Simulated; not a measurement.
What PBEsol and HSE06 cost for Ba7Hf8VO24

The system is a supercell of composition Ba7Hf8VO24 with a charge of −1 per cell. A run at the HSE06 level (40 atoms, 1×1×1 shifted k mesh) finished in 11 min, on 7 threads of an Arm Neoverse V2.

Starting cell: 40 atoms, edges of 8.315 Å, angles of 90°, 14.37 Å³ per atom. Relaxation of the atoms, run with an electronic-structure code. Further output: populations. Settings: plane waves to 420 eV with PAW; a 1×1×1 shifted k mesh; spin-polarised; symmetry off. PBEsol took 16 s on one NVIDIA GB200 GPU and 8 threads of an Arm Neoverse V2. Result: gap 0.68 eV, net moment 4.00 μB.

Cell: 40 atoms, edges of 8.315 Å, angles of 90°, 14.37 Å³ per atom. Its atoms' positions may differ from those above. Single point with forces, populations and analysis of states, run with an electronic-structure code. Settings: plane waves to 420 eV with PAW; a 1×1×1 shifted k mesh; no spin polarisation; symmetry off. HSE06 took 11 min on 7 threads of an Arm Neoverse V2. Result: gap 1.95 eV, largest force 0.889 eV/Å.

The forces show that the atoms are well away from equilibrium.

The HSE06 run was launched with:
    dft run in.yaml --threads 7 --pin off --max-ram 13300MiB --runs-dir r --events-out ev --progress --plain

Each time is the wall time of a single run on a shared host, where other jobs can slow it. Other jobs may have used the GPU too. The times of the program are those of a development build of December 2026. With spin, its times can include a search for a lower state. Gaps lie between the cell's highest filled and lowest empty level on the k mesh. The 1×1×1 mesh is coarse, and a denser one would cost more. Results belong to these settings; their convergence is not shown here.
